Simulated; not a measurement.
# How long does CCSD(T) take for C7H5FO2?

C7H5FO2 (SMILES CC1=CC(=O)C(F)=CC1=O) has 15 atoms, and is taken here as neutral and with spin multiplicity 1. A run at the CCSD(T)/def2-SVP level (165 basis functions) finished in 1.8 min, on 2 threads of an Intel Xeon Platinum 8488C (Sapphire Rapids). Every run below took under five minutes.

Neighbour distances: C–F 1.31 Å, C–O 1.21 Å, C–C 1.34 to 1.50 Å, C–H 1.09 to 1.10 Å. Single points, computed with an electronic-structure code. Each run used 2 threads of an Intel Xeon Platinum 8488C (Sapphire Rapids).
- MP2 (def2-TZVPP, 380 functions; 10 frozen orbitals): 25 s; energy −519.10851 hartree, correlation energy −1.78399 hartree
- CCSD(T) (def2-SVP, 165 functions; 10 frozen orbitals): 1.8 min; energy −518.25712 hartree, correlation energy −1.53855 hartree

No cost ratio is given, since the runs differ in settings.

Another geometry was used too. Neighbour distances: C–F 1.33 Å, C–O 1.21 Å, C–C 1.34 to 1.49 Å, C–H 1.08 to 1.09 Å. Single point, computed with an electronic-structure code. Settings: def2-SVP (165 functions); no search from other starts. r²SCAN-D4 took 3.0 s on 2 threads of an Intel Xeon Platinum 8488C (Sapphire Rapids). Result: energy −519.35465 hartree, HOMO–LUMO gap 2.28 eV.

The CCSD(T)/def2-SVP run was launched with `dft run input.yaml --threads 2 --pin off --max-ram 5220MiB --events-out events.jsonl --progress --plain --runs-dir runs`.

Each time is the wall time of a single run on a host shared with other jobs, which makes it rough. The times of the program are those of a development build of December 2026. Unless noted, its times include a search for a lower state from other starts. Results belong to these settings; their convergence is not shown here.
